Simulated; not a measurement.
C2H5ClOZn at 2 levels of theory: results, times and hardware

C2H5ClOZn (SMILES CC[O][Zn][Cl]) has 10 atoms, and is taken here as neutral and with spin multiplicity 3, which need not be its ground state. A run at the ωB97X-V/def2-SVP level (116 basis functions) finished in 12 s, on 4 threads of an Arm Neoverse V1. Every run below took under a minute.

Neighbour distances include: Zn–Cl 2.08 Å, Zn–O 1.76 Å, C–O 1.41 Å, C–C 1.51 Å. Single point, computed with an electronic-structure code. Settings: def2-SVP (116 functions); unrestricted. ωB97X-V took 12 s on 4 threads of an Arm Neoverse V1. Result: energy −2393.10722 hartree.

Another geometry was used too. Neighbour distances include: Zn–Cl 2.07 Å, Zn–O 1.76 Å, C–O 1.47 Å, C–C 1.54 Å. The geometry need not be a minimum. Single point with forces, computed with an electronic-structure code. Settings: cc-pVDZ (128 functions); unrestricted. r²SCAN took 15 s on 4 threads of an Arm Neoverse V1. Result: energy −2393.83469 hartree, dipole 5.28 D.

The ωB97X-V/def2-SVP run was launched with:
    dft run in.yaml --threads 4 --pin off --events-out ev --progress --plain --max-ram 10444MiB

Each time is the wall time of a single run on a shared host, where other jobs can slow it. The program was a development build of December 2026, and later builds may differ in speed. Unless noted, its times include a search for a lower state from other starts. The results hold for the settings shown, and need not be converged.
